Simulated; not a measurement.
# Al2H2OClF: results and run times by method

Al2H2OClF has 7 atoms, and is taken here as neutral and with spin multiplicity 1. A run at the r²SCAN-D4/def2-SVP level (92 basis functions) took 1.8 s, on 2 threads of an Intel Xeon Platinum 8259CL (Cascade Lake). Every run below took under ten seconds.

Neighbour distances: Al–F 1.66 Å, Al–O 1.68 to 1.69 Å, Cl–H 1.27 Å, Al–H 1.51 Å. No bond of normal length joins Al2HOF and HCl, which come within 2.44 Å. Single points, run with an electronic-structure code. Each one ran with 2 threads of an Intel Xeon Platinum 8259CL (Cascade Lake).

| Method | Basis | Energy (hartree) | HOMO–LUMO gap (eV) | Wall time | Notes |
| --- | --- | --- | --- | --- | --- |
| r²SCAN-D4 | def2-SVP (92 functions) | −1120.89976 | 3.87 | 1.8 s | no search from other starts |
| HF | STO-3G (39 functions) | −1105.70783 | – | 0.30 s |  |

No cost ratio is given, since the runs differ in settings.

The r²SCAN-D4/def2-SVP run was launched with `dft run input.yaml --threads 2 --pin off --max-ram 4350MiB --events-out events.jsonl --progress --plain --runs-dir runs`.

Each time is the wall time of a single run on a shared host, where other jobs can slow it. The program was a development build of December 2026, and later builds may differ in speed. Unless noted, its times include a search for a lower state from other starts. Results belong to these settings; their convergence is not shown here.
